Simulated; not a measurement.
# How long does HSE06 take for C5H15NO3S?

C5H15NO3S has 25 atoms, and is taken here with a charge of +1 and with spin multiplicity 2. A run at the HSE06-D4/def2-TZVP level (406 basis functions) finished in 51 s, on 4 threads of an Arm Neoverse N1, building on an earlier run.

Neighbour distances: S–O 1.51 Å, C–S 1.81 Å, C–N 1.50 to 1.51 Å, C–H 1.11 to 1.12 Å. No bond of normal length joins CH3O3S and C4H12N, which come within 1.96 Å. Single points, run with an electronic-structure code. Settings: def2-TZVP (406 functions); unrestricted; no search from other starts. Each one ran with 4 threads of an Arm Neoverse N1.
- PBE-D4 (started from an earlier run): 26 s; energy −877.34027 hartree
- HSE06-D4 (started from an earlier run): 51 s; energy −877.34522 hartree
- PBE0-D4: 93 s; energy −877.37854 hartree

No ratio to PBE-D4 is drawn for HSE06-D4 or PBE0-D4, because of different settings or a start from an earlier run.

The HSE06-D4 run was launched with `dft run in.yaml --threads 4 --pin off --events-out ev --progress --plain --max-ram 6963MiB`.

Each time is the wall time of a single run on a host shared with other jobs, which makes it rough. The times of the program are those of a development build of December 2026. Results belong to these settings; their convergence is not shown here.
